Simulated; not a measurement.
# AsH2O: results and run times by method

AsH2O has 4 atoms, and is taken here as neutral and with spin multiplicity 2. A geometry optimisation at the B3LYP/def2-SVP level (56 basis functions) finished in 16 s, on 1 thread of an Intel Xeon Platinum 8488C (Sapphire Rapids). Every run below took under a minute.

Neighbour distances at the start: As–O 1.79 Å, As–H 1.50 Å, O–H 0.96 Å. Geometry optimisations, run with an electronic-structure code. Settings: def2-SVP (56 functions); unrestricted.

| Method | Energy (hartree) | Dipole (D) | Wall time | Hardware |
| --- | --- | --- | --- | --- |
| PBE-D4 | −2311.52180 | 1.18 | 9.8 s | 1 thread, Arm Neoverse V2 |
| B3LYP | −2311.97794 | 1.24 | 16 s | 1 thread, Intel Xeon Platinum 8488C (Sapphire Rapids) |

No cost ratio is given, since the runs differ in hardware.

The B3LYP run was launched with `dft run input.yaml --threads 1 --pin off --max-ram 2048MiB --backend cpu --events-out ev --progress --plain --runs-dir out`.

Times are wall-clock times, each measured once on a shared host, where other jobs can slow it. The times of the program are those of a development build of December 2026. Unless noted, its times include a search for a lower state from other starts. The results hold for the settings shown, and need not be converged.
